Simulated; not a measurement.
# What PBE and HSE06 cost for Ag2HgI4

The system is a crystal of composition Ag2HgI4. A run at the HSE06 level (7 atoms, 4×4×4 k mesh) needed 7.2 min, on 4 threads of an Arm Neoverse V1. Every run below took under ten minutes.

Cell: 7 atoms, space group I-42m, edges of 7.869 Å, angles of 131.2°, 131.2° and 71.4°, 38.53 Å³ per atom. Single points with forces, stress and bands on a path, computed with an electronic-structure code. Settings: no spin polarisation. Each one ran with 4 threads of an Arm Neoverse V1.

| Method | Basis | k mesh | Gap (eV) | Pressure (GPa) | Largest force (eV/Å) | Wall time | Notes |
| --- | --- | --- | --- | --- | --- | --- | --- |
| PBE | PAW, 420 eV | 6×6×6 | 1.23 | 0.8 | 0.085 | 39 s |  |
| r²SCAN | PAW, 500 eV | 6×6×6 | 1.56 | 0.0 | 0.002 | 39 s |  |
| HSE06 | PAW, 420 eV | 4×4×4 | 2.22 | 0.2 | 0.109 | 7.2 min |  |
| PBE0 | PAW, 420 eV | 4×4×4 | 2.88 | 0.2 | 0.116 | 7.2 min | also fields on a grid |

No ratio to PBE is drawn for r²SCAN, HSE06 or PBE0, since the runs differ in settings.

Starting cell: 7 atoms, space group I-42m, edges of 8.010 Å, angles of 131.3°, 131.3° and 71.3°, 40.55 Å³ per atom. Relaxation of cell and atoms, run with an electronic-structure code. Further output: fields on a grid. Settings: plane waves to 500 eV with PAW; a 6×6×6 k mesh; no spin polarisation. r²SCAN took 2.6 min on 4 threads of an Arm Neoverse V1. Result: relaxed volume 38.53 Å³/atom, gap 1.56 eV.

The HSE06 run was launched with `dft run input.yaml --threads 4 --pin off --max-ram 5529MiB --backend cpu --events-out ev --progress --plain --runs-dir out`.

Each time is the wall time of a single run on a host shared with other jobs, which makes it rough. The times of the program are those of a development build of December 2026. Gaps are read on the k mesh, which can miss the band edges. Results belong to these settings; their convergence is not shown here.
